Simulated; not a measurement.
Sn4H8: results and run times by method

Sn4H8 has 12 atoms, and is taken here as neutral and with spin multiplicity 1. A run at the CCSD(T)/def2-SVP level (144 basis functions) took 50 s, on 4 threads of an Arm Neoverse V2, building on an earlier run. Every run below took under a minute.

Neighbour distances: Sn–Sn 2.87 to 3.30 Å, Sn–H 1.73 to 2.03 Å. Single points, computed with an electronic-structure code. Settings: no search from other starts. Each run used 4 threads of an Arm Neoverse V2.

Method      Basis                      Energy (hartree)  Correlation energy (hartree)  HOMO–LUMO gap (eV)  Dipole (D)  Wall time  Notes
PBE-D4      def2-TZVP (248 functions)  −861.98381        –                             2.35                0.40        3.3 s      core potential; started from an earlier run; also forces
r²SCAN-D4   def2-TZVP (248 functions)  −862.31564        –                             2.59                –           6.0 s      core potential; started from an earlier run
HF          STO-3G (116 functions)     −23857.80778      –                             8.29                –           2.4 s
PBE0-D4     def2-TZVP (248 functions)  −862.02128        –                             3.73                –           6.5 s      core potential; started from an earlier run
r²SCAN0-D4  def2-TZVP (248 functions)  −862.20063        –                             3.89                –           8.0 s      core potential; started from an earlier run
ωB97M-V     def2-TZVP (248 functions)  −861.76411        –                             7.11                –           16 s       core potential; started from an earlier run
MP2         def2-TZVP (248 functions)  −859.32637        −1.31216                      –                   –           6.0 s      16 frozen orbitals; core potential; started from an earlier run
CCSD(T)     def2-SVP (144 functions)   −858.53782        −0.55653                      –                   –           50 s       16 frozen orbitals; core potential; started from an earlier run

No ratio to PBE-D4/def2-TZVP is drawn for the higher levels, since the runs differ in settings.

The CCSD(T)/def2-SVP run was launched with:
    dft run in.yaml --threads 4 --pin off --events-out ev --progress --plain --max-ram 4787MiB

Each time is the wall time of a single run on a host shared with other jobs, which makes it rough. The times of the program are those of a development build of December 2026. Results belong to these settings; their convergence is not shown here.
